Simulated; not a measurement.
# Timings for Cs2Mo2PbO8: PBE, r²SCAN and more

The system is a crystal of composition Cs2Mo2PbO8. A relaxation of cell and atoms at the r²SCAN level (13 atoms, 6×6×6 k mesh) took 72 s, on 4 threads of an Intel Xeon 6975P-C (Granite Rapids). Every run below took under five minutes.

Starting cell: 13 atoms, space group R-3m, edges of 8.511 Å, angles of 43.2°, 20.16 Å³ per atom. Relaxations of cell and atoms, run with an electronic-structure code. Settings: a 6×6×6 k mesh; no spin polarisation. Hardware for each run: 4 threads of an Intel Xeon 6975P-C (Granite Rapids).
- PBE-D3(BJ) (plane waves to 420 eV with PAW): 55 s; relaxed volume 19.38 Å³/atom, gap 3.55 eV
- PBEsol (plane waves to 420 eV with PAW): 63 s; relaxed volume 18.79 Å³/atom, gap 3.46 eV
- r²SCAN (plane waves to 500 eV with PAW): 72 s; relaxed volume 19.17 Å³/atom, gap 3.92 eV

No ratio to PBE-D3(BJ) is drawn for r²SCAN, since the runs differ in settings.

The r²SCAN run was launched with `dft run input.yaml --threads 4 --pin off --max-ram 10240MiB --backend cpu --events-out ev --progress --plain --runs-dir out`.

Each time is the wall time of a single run on a host shared with other jobs, which makes it rough. The times of the program are those of a development build of December 2026. Gaps are read on the k mesh, which can miss the band edges. Results belong to these settings; their convergence is not shown here.
